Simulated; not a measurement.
# ZnBGePH3 at 4 levels of theory: results, times and hardware

ZnBGePH3 has 7 atoms, and is taken here with a charge of +1 and with spin multiplicity 1. A run at the CCSD(T)/def2-SVP level (110 basis functions) finished in 19 s, on 2 threads of an Intel Xeon at 2.7 GHz. Every run below took under a minute.

Neighbour distances include: Zn–Ge 2.48 Å, Ge–P 2.30 Å, B–P 1.87 Å, P–H 1.41 Å. Single points, computed with an electronic-structure code. Each run used 2 threads of an Intel Xeon at 2.7 GHz.

| Method | Basis | Energy (hartree) | Correlation energy (hartree) | HOMO–LUMO gap (eV) | Wall time | Notes |
| --- | --- | --- | --- | --- | --- | --- |
| PBE0 | def2-TZVPD (212 functions) | −4223.47198 | – | 4.16 | 11 s | also forces |
| MP2 | def2-TZVPP (227 functions) | −4221.39415 | −1.29618 | – | 13 s | 20 frozen orbitals |
| CCSD(T) | def2-SVP (110 functions) | −4220.24809 | −0.80294 | – | 19 s | 20 frozen orbitals |

No ratio to PBE0/def2-TZVPD is drawn for MP2/def2-TZVPP or CCSD(T)/def2-SVP, since the runs differ in settings.

Another geometry was used too. Neighbour distances include: Zn–Ge 2.55 Å, Ge–P 2.25 Å, B–P 1.85 Å, P–H 1.40 Å. Single point, computed with an electronic-structure code. Settings: def2-SVP (110 functions); no search from other starts. r²SCAN-D4 took 2.3 s on 2 threads of an Intel Xeon at 2.7 GHz. Result: energy −4223.41262 hartree.

The CCSD(T)/def2-SVP run was launched with `dft run input.yaml --threads 2 --pin off --max-ram 4350MiB --events-out events.jsonl --progress --plain --runs-dir runs`.

Each time is the wall time of a single run on a shared host, where other jobs can slow it. The times of the program are those of a development build of December 2026. Unless noted, its times include a search for a lower state from other starts. Results belong to these settings; their convergence is not shown here.
